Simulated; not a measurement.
# The cost of calculations on GeNH3Se

GeNH3Se (SMILES [GeH-]=[NH+][SeH]) has 6 atoms, and is taken here as neutral and with spin multiplicity 1. A run at the r²SCAN-D4/def2-SVP level (93 basis functions) finished in 1.8 s, on 2 threads of an Arm Neoverse V1. Every run below took under ten seconds.

Neighbour distances include: N–Se 1.86 Å, Ge–N 1.83 Å, Se–H 1.47 Å, Ge–H 1.63 Å. Single points, run with an electronic-structure code. Each one ran with 2 threads of an Arm Neoverse V1.

| Method | Basis | Energy (hartree) | Wall time | Notes |
| --- | --- | --- | --- | --- |
| r²SCAN-D4 | def2-SVP (93 functions) | −4534.43965 | 1.8 s | no search from other starts |
| HF | STO-3G (44 functions) | −4480.74091 | 0.22 s |  |

No ratio is drawn from the two times, since the runs differ in settings.

The r²SCAN-D4/def2-SVP run was launched with `dft run input.yaml --threads 2 --pin off --max-ram 4350MiB --events-out events.jsonl --progress --plain --runs-dir runs`.

Each time is the wall time of a single run on a host shared with other jobs, which makes it rough. The program was a development build of December 2026, and later builds may differ in speed. Unless noted, its times include a search for a lower state from other starts. The results hold for the settings shown, and need not be converged.
